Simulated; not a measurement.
# What PBE and PBE0 cost for C5CrO5

C5CrO5 has 11 atoms, and is taken here with a charge of +1 and with spin multiplicity 4, which need not be its ground state. A geometry optimisation at the PBE0/def2-TZVP level (355 basis functions) needed 1.7 min, on 16 threads of an AMD EPYC 7R43 (Zen 3). Every run below took under five minutes.

Neighbour distances at the start: Cr–C 2.00 to 2.09 Å, C–O 1.09 to 1.15 Å. Geometry optimisations, run with an electronic-structure code. Settings: unrestricted.

| Method | Basis | Energy (hartree) | Wall time | Hardware |
| --- | --- | --- | --- | --- |
| PBE | def2-SVP (171 functions) | −1609.52707 | 43 s | 16 threads, Intel Xeon at 2.5 GHz (Skylake/Cascade Lake) |
| PBE0 | def2-TZVP (355 functions) | −1610.28998 | 1.7 min | 16 threads, AMD EPYC 7R43 (Zen 3) |

No ratio is drawn from the two times, since the runs differ in hardware and settings.

The PBE0/def2-TZVP run was launched with `dft run input.yaml --threads 16 --pin off --max-ram 49152MiB --backend cpu --events-out ev --progress --plain --runs-dir out`.

Times are wall-clock times, each measured once on a shared host, where other jobs can slow it. The times of the program are those of a development build of December 2026. Unless noted, its times include a search for a lower state from other starts. The results hold for the settings shown, and need not be converged.
